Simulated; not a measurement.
The cost of calculations on MgH4O2Cl2

MgH4O2Cl2 has 9 atoms, and is taken here with a charge of +1 and with spin multiplicity 2. A run at the PBE0-D4/def2-TZVP level (192 basis functions) needed 12 s, on 4 threads of an Arm Neoverse V2, building on an earlier run. Every run below took under a minute.

Neighbour distances: Mg–Cl 2.26 Å, Mg–O 2.06 Å, O–H 0.97 Å. Single points, computed with an electronic-structure code. Settings: def2-TZVP (192 functions); unrestricted; no search from other starts; started from an earlier run. Each one ran with 4 threads of an Arm Neoverse V2.

Method     Energy (hartree)  Wall time
PBE-D4     −1272.64136       7.5 s
r²SCAN-D4  −1273.14177       19 s
PBE0-D4    −1272.72316       12 s

No ratio to PBE-D4 is drawn for r²SCAN-D4 or PBE0-D4, because of a start from an earlier run.

The PBE0-D4 run was launched with:
    dft run in.yaml --threads 4 --pin off --events-out ev --progress --plain --max-ram 3916MiB

Times are wall-clock times, each measured once on a shared host, where other jobs can slow it. The times of the program are those of a development build of December 2026. The results hold for the settings shown, and need not be converged.
